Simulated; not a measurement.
# C6H9Ga: results and run times by method

C6H9Ga (SMILES C#[C][Ga]1[CH2]CC[CH2]1) has 16 atoms, and is taken here as neutral and with spin multiplicity 1. A run at the CCSD(T)/def2-SVP level (161 basis functions) needed 53 s, on 4 threads of an Arm Neoverse V1. Every run below took under a minute.

Neighbour distances: Ga–C 1.92 to 1.99 Å, C–C 1.22 to 1.55 Å, C–H 1.08 to 1.11 Å. Single points, computed with an electronic-structure code. Each one ran with 4 threads of an Arm Neoverse V1.
- MP2 (def2-TZVPP, 360 functions; 15 frozen orbitals): 12 s; energy −2156.92981 hartree, correlation energy −1.21571 hartree
- CCSD(T) (def2-SVP, 161 functions; 15 frozen orbitals): 53 s; energy −2156.32599 hartree, correlation energy −1.11501 hartree

No cost ratio is given, since the runs differ in settings.

Another geometry was used too. Neighbour distances: Ga–C 1.98 to 2.06 Å, C–C 1.21 to 1.54 Å, C–H 1.06 to 1.10 Å. Single point, computed with an electronic-structure code. Settings: def2-SVP (161 functions); no search from other starts. r²SCAN-D4 took 2.6 s on 4 threads of an Arm Neoverse V1. Result: energy −2158.26297 hartree.

The CCSD(T)/def2-SVP run was launched with `dft run input.yaml --threads 4 --pin off --max-ram 7830MiB --events-out events.jsonl --progress --plain --runs-dir runs`.

Times are wall-clock times, each measured once on a shared host, where other jobs can slow it. The times of the program are those of a development build of December 2026. Unless noted, its times include a search for a lower state from other starts. The results hold for the settings shown, and need not be converged.
